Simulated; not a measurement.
# Timings for Ga2C3: PBE and r²SCAN

The system is a crystal of composition Ga2C3. A relaxation of cell and atoms at the r²SCAN level (5 atoms, 6×6×4 k mesh) needed 78 s, on 1 thread of an Arm Neoverse V2. Every run below took under five minutes.

Starting cell: 5 atoms, space group P-3m1, edges of 3.476, 3.476 and 5.408 Å, angles of 90°, 90° and 120°, 11.31 Å³ per atom. Relaxations of cell and atoms, run with an electronic-structure code. Settings: a 6×6×4 k mesh; no spin polarisation.

| Method | Basis | Relaxed volume (Å³/atom) | Gap (eV) | Wall time | Hardware |
| --- | --- | --- | --- | --- | --- |
| PBE | PAW, 420 eV | 11.44 | none | 31 s | 1 thread, Arm Neoverse V1 |
| r²SCAN | PAW, 500 eV | 11.18 | none | 78 s | 1 thread, Arm Neoverse V2 |

No ratio is drawn from the two times, since the runs differ in hardware and settings.

The r²SCAN run was launched with `dft run input.yaml --threads 1 --pin off --max-ram 2560MiB --backend cpu --events-out ev --progress --plain --runs-dir out`.

Times are wall-clock times, each measured once on a host shared with other jobs, which makes it rough. The program was a development build of December 2026, and later builds may differ in speed. The results hold for the settings shown, and need not be converged.
